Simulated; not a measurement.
# The cost of calculations on Ti6Mo

The system is a crystal of composition Ti6Mo. A run at the r²SCAN level (7 atoms, 8×8×8 k mesh) finished in 14 s, on 1 thread of an Intel Xeon 6975P-C (Granite Rapids). Every run below took under a minute.

Cell: 7 atoms, space group Fm-3m, edges of 5.680 Å, angles of 60°, 18.51 Å³ per atom. Single points with forces and stress, computed with an electronic-structure code. Settings: no spin polarisation. Each one ran with 1 thread of an Intel Xeon 6975P-C (Granite Rapids).

| Method | Basis | k mesh | Gap (eV) | Pressure (GPa) | Wall time |
| --- | --- | --- | --- | --- | --- |
| PBE | PAW, 420 eV | 6×6×6 | none | 0.0 | 3.8 s |
| r²SCAN | PAW, 500 eV | 8×8×8 | none | −0.4 | 14 s |

No cost ratio is given, since the runs differ in settings.

The r²SCAN run was launched with `dft run input.yaml --threads 1 --pin off --max-ram 2560MiB --backend cpu --events-out ev --progress --plain --runs-dir out`.

Each time is the wall time of a single run on a shared host, where other jobs can slow it. The program was a development build of December 2026, and later builds may differ in speed. The results hold for the settings shown, and need not be converged.
